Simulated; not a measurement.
# C2H5ClSi: results and run times by method

C2H5ClSi has 9 atoms, and is taken here with a charge of +1 and with spin multiplicity 2. A run at the r²SCAN-D4/def2-SVP level (89 basis functions) took 1.5 s, on 2 threads of an Intel Xeon 6975P-C (Granite Rapids).

Neighbour distances: Si–C 2.00 to 2.20 Å, C–C 1.44 Å, Cl–H 1.28 Å, C–H 1.08 to 1.09 Å. No bond of normal length joins C2H4Si and HCl, which come within 2.77 Å. Single points, run with an electronic-structure code. Settings: unrestricted. Each run used 2 threads of an Intel Xeon 6975P-C (Granite Rapids).
- r²SCAN-D4 (def2-SVP, 89 functions; no search from other starts): 1.5 s; energy −828.12999 hartree
- HF (STO-3G, 33 functions): 0.36 s; energy −817.59573 hartree

No cost ratio is given, since the runs differ in settings.

The r²SCAN-D4/def2-SVP run was launched with `dft run input.yaml --threads 2 --pin off --max-ram 4350MiB --events-out events.jsonl --progress --plain --runs-dir runs`.

Each time is the wall time of a single run on a host shared with other jobs, which makes it rough. The program was a development build of December 2026, and later builds may differ in speed. Unless noted, its times include a search for a lower state from other starts. The results hold for the settings shown, and need not be converged.
